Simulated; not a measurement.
# Hf18ZrH2O37Cl4 at 3 levels of theory: results, times and hardware

The system is a slab of composition Hf18ZrH2O37Cl4. A run at the HSE06-D3(BJ) level (62 atoms, 1×1×1 k mesh) needed 16 s, on one NVIDIA H100 GPU and 4 threads of an AMD EPYC 7R13 (Zen 3). Every run below took under a minute.

Cell: 62 atoms, edges of 10.776, 10.776 and 19.899 Å, angles of 90°, 90° and 60°. Single points, computed with an electronic-structure code. Settings: a 1×1×1 k mesh; no spin polarisation. Each run used one NVIDIA H100 GPU and 4 threads of an AMD EPYC 7R13 (Zen 3).

| Method | Basis | Gap (eV) | Largest force (eV/Å) | Wall time | Notes |
| --- | --- | --- | --- | --- | --- |
| PBE-D3(BJ) | PAW, 420 eV | 3.24 | 1.389 | 3.7 s | also forces |
| r²SCAN+rVV10 | PAW, 500 eV | 3.63 | 1.511 | 19 s | also forces |
| HSE06-D3(BJ) | PAW, 420 eV | 4.55 | – | 16 s |  |

No ratio to PBE-D3(BJ) is drawn for r²SCAN+rVV10 or HSE06-D3(BJ), since the runs differ in settings. From PBE-D3(BJ) to HSE06-D3(BJ) the gap goes from 3.24 to 4.55 eV. The forces show that the atoms are well away from equilibrium.

Times are wall-clock times, each measured once on a host shared with other jobs, which makes it rough. Other jobs may have used the GPU too. The program was a development build of December 2026, and later builds may differ in speed. Gaps lie between the cell's highest filled and lowest empty level on the k mesh. Results belong to these settings; their convergence is not shown here.
